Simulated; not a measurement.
# AuSi63 at 2 levels of theory: results, times and hardware

The system is a supercell of composition AuSi63 with a charge of +2 per cell. A run at the HSE06 level (64 atoms, 1×1×1 shifted k mesh) took 36 s, on one NVIDIA GB300 GPU and 8 threads of an Arm Neoverse V2. Every run below took under a minute.

Cell: 64 atoms, edges of 10.866 Å, angles of 90°, 20.04 Å³ per atom. Single points with forces, populations and analysis of states, computed with an electronic-structure code. Settings: a 1×1×1 shifted k mesh; spin-polarised; symmetry off. Each one ran with one NVIDIA GB300 GPU and 8 threads of an Arm Neoverse V2.

| Method | Basis | Gap (eV) | Largest force (eV/Å) | Net moment (μB) | Wall time |
| --- | --- | --- | --- | --- | --- |
| r²SCAN | PAW, 500 eV | 0.47 | 0.153 | 1.00 | 8.1 s |
| HSE06 | PAW, 420 eV | – | 0.322 | – | 36 s |

No ratio is drawn from the two times, since the runs differ in settings. At one k point in this cell, the results of HSE06 may be off.

The HSE06 run was launched with `dft run in.yaml --threads 8 --pin off --max-ram 118750MiB --runs-dir r --events-out ev --progress --plain --backend cuda --devices 0,`.

Times are wall-clock times, each measured once on a host shared with other jobs, which makes it rough. Other jobs may have used the GPU too. The program was a development build of December 2026, and later builds may differ in speed. With spin, its times can include a search for a lower state. Gaps lie between the cell's highest filled and lowest empty level on the k mesh. The results hold for the settings shown, and need not be converged.
